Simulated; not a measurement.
# How long does CCSD(T) take for C2H10B2?

C2H10B2 has 14 atoms, and is taken here as neutral and with spin multiplicity 1. A run at the CCSD(T)/def2-TZVPP level (264 basis functions) took 6.7 min, on 4 threads of an Arm Neoverse V2, building on an earlier run. Every run below took under ten minutes.

Neighbour distances include: C–C 1.53 Å, B–C 1.58 Å, B–B 1.79 Å, C–H 1.11 to 1.12 Å. Single points, run with an electronic-structure code. Settings: no search from other starts; started from an earlier run. Each one ran with 4 threads of an Arm Neoverse V2.

| Method | Basis | Energy (hartree) | Correlation energy (hartree) | HOMO–LUMO gap (eV) | Wall time | Notes |
| --- | --- | --- | --- | --- | --- | --- |
| PBE-D4 | def2-TZVP (184 functions) | −131.74642 | – | 5.75 | 1.3 s |  |
| revPBE-D4 | def2-TZVP (184 functions) | −131.94129 | – | 5.82 | 1.4 s |  |
| r²SCAN-D4 | def2-TZVP (184 functions) | −131.86512 | – | 6.38 | 2.5 s |  |
| B3LYP-D4 | def2-TZVP (184 functions) | −131.98896 | – | 7.76 | 1.6 s |  |
| HSE06-D4 | def2-TZVP (184 functions) | −131.77259 | – | 7.33 | 1.6 s |  |
| LC-ωPBE | def2-TZVP (184 functions) | −131.87319 | – | 13.19 | 1.6 s |  |
| PBE-QIDH | def2-TZVP (184 functions) | −131.74964 | – | – | 2.5 s | 4 frozen orbitals |
| MP2 | def2-TZVP (184 functions) | −131.52316 | −0.58613 | – | 1.2 s | 4 frozen orbitals |
| RPA@PBE | def2-TZVP (184 functions) | −131.95031 | −1.05111 | – | 2.9 s | 4 frozen orbitals |
| CCSD(T) | def2-TZVPP (264 functions) | −131.63348 | −0.69397 | – | 6.7 min | 4 frozen orbitals |

No ratio to PBE-D4/def2-TZVP is drawn for the higher levels, because of different settings or a start from an earlier run.

The CCSD(T)/def2-TZVPP run was launched with `dft run in.yaml --threads 4 --pin off --events-out ev --progress --plain --max-ram 3916MiB`.

Times are wall-clock times, each measured once on a shared host, where other jobs can slow it. The times of the program are those of a development build of December 2026. The results hold for the settings shown, and need not be converged.
